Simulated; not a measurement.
# How long does CCSD(T) take for C2H7Si?

C2H7Si has 10 atoms, and is taken here with a charge of −1 and with spin multiplicity 1. A run at the CCSD(T)/def2-TZVPPD level (241 basis functions) finished in 3.9 min, on 2 threads of an Intel Xeon Platinum 8223CL. Every run below took under five minutes.

Neighbour distances: Si–C 1.77 to 1.91 Å, Si–H 1.51 to 1.55 Å, C–H 1.09 to 1.10 Å. Single points, computed with an electronic-structure code. Settings: def2-TZVPPD (241 functions). Each run used 2 threads of an Intel Xeon Platinum 8223CL.

| Method | Energy (hartree) | Correlation energy (hartree) | HOMO–LUMO gap (eV) | Wall time | Notes |
| --- | --- | --- | --- | --- | --- |
| PBE-D4 | −369.67133 | – | – | 2.6 s |  |
| r²SCAN-D4 | −369.85679 | – | – | 4.1 s |  |
| B3LYP-D4 | −369.98075 | – | – | 3.2 s |  |
| PBE0-D4 | −369.71385 | – | 3.48 | 3.3 s |  |
| ωB97M-V | −369.85508 | – | – | 10 s |  |
| CCSD(T) | −369.30883 | −0.57645 | – | 3.9 min | 7 frozen orbitals |

At the same numerical settings on the same kind of machine, r²SCAN-D4 took about 1.6 times as long as PBE-D4, ωB97M-V about 3.9 times and CCSD(T) about 90 times. The highest filled level lies above zero in at least one run, where the extra charge is then held only by the finite basis.

The CCSD(T) run was launched with `dft run in.yaml --threads 2 --pin off --events-out ev --progress --plain --max-ram 4352MiB`.

Times are wall-clock times, each measured once on a host shared with other jobs, which makes it rough. The times of the program are those of a development build of December 2026. Unless noted, its times include a search for a lower state from other starts. Results belong to these settings; their convergence is not shown here.
